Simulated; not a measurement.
# How long does SC-NEVPT2 take for CHBS?

CHBS has 4 atoms, and is taken here with a charge of +1 and with spin multiplicity 4, which need not be its ground state. A run at the SC-NEVPT2(3,5)/6-31G level (33 basis functions) took 2.0 s, on 1 thread of an AMD EPYC 7B13 (Zen 3). Every run below took under ten seconds.

Neighbour distances: C–S 1.77 Å, B–S 1.83 Å, B–C 1.41 Å, C–H 1.08 Å. Single points, computed with an electronic-structure code. Hardware for each run: 1 thread of an AMD EPYC 7B13 (Zen 3).

| Method | Basis | Energy (hartree) | Correlation energy (hartree) | Wall time | Notes |
| --- | --- | --- | --- | --- | --- |
| PBE | cc-pVDZ (51 functions) | −460.95369 | – | 2.7 s | unrestricted |
| r²SCAN | cc-pVDZ (51 functions) | −461.15011 | – | 6.0 s | unrestricted; also forces |
| HF | cc-pVDZ (51 functions) | −460.18995 | – | 1.3 s | unrestricted |
| B3LYP | cc-pVDZ (51 functions) | −461.22454 | – | 2.1 s | unrestricted |
| CAM-B3LYP | cc-pVDZ (51 functions) | −461.16762 | – | 2.8 s | unrestricted |
| ωB97X-V | cc-pVDZ (51 functions) | −461.12004 | – | 8.0 s | unrestricted |
| B2PLYP | cc-pVDZ (51 functions) | −460.99879 | – | 9.5 s | 7 frozen orbitals; unrestricted |
| RPA@PBE | cc-pVDZ (51 functions) | −460.64354 | −0.49386 | 4.8 s | 7 frozen orbitals; unrestricted |
| SC-NEVPT2(3,5) | 6-31G (33 functions) | −460.21225 | – | 2.0 s | frozen core; restricted open-shell; also forces |

No ratio to PBE/cc-pVDZ is drawn for the higher levels, because of different settings or searches for a lower state.

The SC-NEVPT2(3,5)/6-31G run was launched with `dft run in.yaml --threads 1 --pin off --events-out ev --progress --plain --max-ram 2393MiB`.

Times are wall-clock times, each measured once on a shared host, where other jobs can slow it. The times of the program are those of a development build of December 2026. Unless noted, its times include a search for a lower state from other starts. The results hold for the settings shown, and need not be converged.
